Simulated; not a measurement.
The cost of calculations on Cu8Se

Cu8Se has 9 atoms, and is taken here as neutral and with spin multiplicity 3, which need not be its ground state. A run at the r²SCAN-D4/def2-SVP level (280 basis functions) needed 82 s, on 4 threads of an Arm Neoverse V2, building on an earlier run. Every run below took under five minutes.

Neighbour distances: Cu–Se 2.47 Å, Cu–Cu 2.39 to 2.52 Å. Single points, computed with an electronic-structure code. Settings: def2-SVP (280 functions); unrestricted; no search from other starts. Each one ran with 4 threads of an Arm Neoverse V2.

Method     Energy (hartree)  Wall time  Notes
PBE-D4     −15521.57283      31 s
r²SCAN-D4  −15523.79041      82 s       started from an earlier run

No ratio is drawn from the two times, since the runs differ in settings.

The r²SCAN-D4 run was launched with:
    dft run in.yaml --threads 4 --pin off --events-out ev --progress --plain --max-ram 6963MiB

Each time is the wall time of a single run on a shared host, where other jobs can slow it. The times of the program are those of a development build of December 2026. Results belong to these settings; their convergence is not shown here.
